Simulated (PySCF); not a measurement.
# C2H7BBrN at 2 levels of theory: results, times and hardware

C2H7BBrN (SMILES CN(C)BBr) has 12 atoms, and is taken here as neutral and with spin multiplicity 1. A run at the ωB97X-D3(BJ)/def2-TZVP level (214 basis functions) finished in 29 s in PySCF, on 1 thread of an Arm Neoverse N1. Every run below took under a minute.

Neighbour distances include: B–Br 1.93 Å, C–N 1.44 to 1.45 Å, B–N 1.39 Å, C–H 1.10 Å. TDDFT calculation with polarisability, computed with PySCF 2.14.0 (with in-house routines). Settings: def2-SVPD (177 functions); density fitting; continuum solvent, chloroform. CAM-B3LYP (6 singlets) took 33 s on 1 thread of an Arm Neoverse V1. Result: lowest singlet excitation 6.59 eV, HOMO–LUMO gap 9.69 eV.

Neighbour distances include: B–Br 1.93 Å, C–N 1.44 to 1.45 Å, B–N 1.39 Å, C–H 1.10 Å. Single point with fields on a grid, computed with PySCF 2.14.0 (with in-house routines). Settings: def2-TZVP (214 functions); density fitting. ωB97X-D3(BJ) took 29 s on 1 thread of an Arm Neoverse N1. Result: energy −2734.31520 hartree, HOMO–LUMO gap 11.81 eV, dipole 2.98 D.

Each time is the wall time of a single run on a host shared with other jobs, which makes it rough. The results hold for the settings shown, and need not be converged.
